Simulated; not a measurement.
# How long does CCSD(T) take for C6H8OS?

C6H8OS (SMILES C#CC1CCOC1S) has 16 atoms, and is taken here as neutral and with spin multiplicity 1. A run at the CCSD(T)/def2-SVP level (156 basis functions) took 2.2 min, on 2 threads of an Intel Xeon at 2.5 GHz (Skylake/Cascade Lake). Every run below took under five minutes.

Neighbour distances include: C–S 1.87 Å, C–O 1.39 to 1.43 Å, C–C 1.21 to 1.55 Å, S–H 1.35 Å. Single points, run with an electronic-structure code. Each run used 2 threads of an Intel Xeon at 2.5 GHz (Skylake/Cascade Lake).

| Method | Basis | Energy (hartree) | Correlation energy (hartree) | Wall time | Notes |
| --- | --- | --- | --- | --- | --- |
| MP2 | def2-TZVPP (371 functions) | −705.68629 | −1.38421 | 58 s | 12 frozen orbitals |
| CCSD(T) | def2-SVP (156 functions) | −705.04355 | −1.22546 | 2.2 min | 12 frozen orbitals |

No ratio is drawn from the two times, since the runs differ in settings.

Another geometry was used too. Neighbour distances include: C–S 1.87 Å, C–O 1.38 to 1.43 Å, C–C 1.20 to 1.54 Å, S–H 1.33 Å. Single point, computed with an electronic-structure code. Settings: def2-SVP (156 functions); no search from other starts. r²SCAN-D4 took 7.2 s on 2 threads of an Intel Xeon at 2.5 GHz (Skylake/Cascade Lake). Result: energy −706.22388 hartree, HOMO–LUMO gap 5.55 eV.

The CCSD(T)/def2-SVP run was launched with `dft run input.yaml --threads 2 --pin off --max-ram 5220MiB --events-out events.jsonl --progress --plain --runs-dir runs`.

Times are wall-clock times, each measured once on a shared host, where other jobs can slow it. The times of the program are those of a development build of December 2026. Unless noted, its times include a search for a lower state from other starts. The results hold for the settings shown, and need not be converged.
